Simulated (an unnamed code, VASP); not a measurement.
# The cost of calculations on TaN

The system is a crystal of composition TaN. A run at the B3LYP level (6 atoms, 4×4×5 k mesh) took 24 min in VASP, with 2 MPI ranks on an Intel Xeon Platinum 8488C (Sapphire Rapids).

Cell: 6 atoms, space group P6/mmm, edges of 5.191, 5.191 and 2.908 Å, angles of 90°, 90° and 120°, 11.31 Å³ per atom. Single points with forces and stress, run with VASP 6.6.1. Settings: no spin polarisation.

| Method | Basis | k mesh | Gap (eV) | Pressure (GPa) | Wall time | Hardware | Notes |
| --- | --- | --- | --- | --- | --- | --- | --- |
| PBE | PAW (N, Ta_pv), 600 eV | 5×5×7 | none | 10.5 | 53 s | 1 MPI rank, Intel Xeon Platinum 8259CL (Cascade Lake) |  |
| revPBE | PAW (N, Ta_pv), 600 eV | 5×5×7 | none | 13.8 | 49 s | 1 MPI rank, Intel Xeon Platinum 8259CL (Cascade Lake) |  |
| r²SCAN-D4 | PAW (N, Ta_pv), 520 eV | 5×5×8 | none | 5.1 | 5.5 min | 1 MPI rank, Intel Xeon Platinum 8259CL (Cascade Lake) |  |
| B3LYP | PAW (N, Ta_pv), 520 eV | 4×4×5 | none | 12.8 | 24 min | 2 MPI ranks, Intel Xeon Platinum 8488C (Sapphire Rapids) | PRECFOCK = Fast |

No ratio to PBE is drawn for r²SCAN-D4 or B3LYP, since the runs differ in hardware or settings. The times of r²SCAN-D4 and B3LYP include a first step with PBE, which took 76 s and 11 s. A busy host probably lengthened the run of B3LYP.

The starting cell is the same as above. Relaxations of cell and atoms, computed with the unnamed code. Settings: a 7×7×11 k mesh; no spin polarisation. Each run used 2 threads of an AMD EPYC 9R45 (Zen 5).

| Method | Basis | Relaxed volume (Å³/atom) | Gap (eV) |
| --- | --- | --- | --- |
| PBE | PAW (an earlier set), 420 eV | 11.68 | none |
| r²SCAN | PAW (an earlier set), 500 eV | 11.51 | none |

Each step of the B3LYP run was launched with `mpirun -np 2 vasp_std > vasp.out`.

Times are wall-clock times, each measured once on a shared host, where other jobs can slow it. The results hold for the settings shown, and need not be converged.
